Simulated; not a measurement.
The cost of calculations on C2H4SeSi

C2H4SeSi has 8 atoms, and is taken here with a charge of +1 and with spin multiplicity 2. A run at the B3LYP5/def2-mTZVP level (108 basis functions) took 6.5 s, on 2 threads of an Arm Neoverse V2. Every run below took under ten seconds.

Neighbour distances include: Si–Se 2.29 Å, C–Se 1.83 Å, C–C 1.20 Å, Si–H 1.48 Å. Single points, computed with an electronic-structure code. Settings: unrestricted. Hardware for each run: 2 threads of an Arm Neoverse V2.

Method  Basis                       Energy (hartree)  Wall time  Notes
SVWN5   def2-SVP (98 functions)     −2763.52060       3.7 s
B3LYP5  def2-mTZVP (108 functions)  −2769.11168       6.5 s      density fitting; also forces

No cost ratio is given, since the runs differ in settings.

The B3LYP5/def2-mTZVP run was launched with:
    dft run in.yaml --threads 2 --pin off --events-out ev --progress --plain --max-ram 4352MiB

Each time is the wall time of a single run on a shared host, where other jobs can slow it. The program was a development build of December 2026, and later builds may differ in speed. Unless noted, its times include a search for a lower state from other starts. Results belong to these settings; their convergence is not shown here.
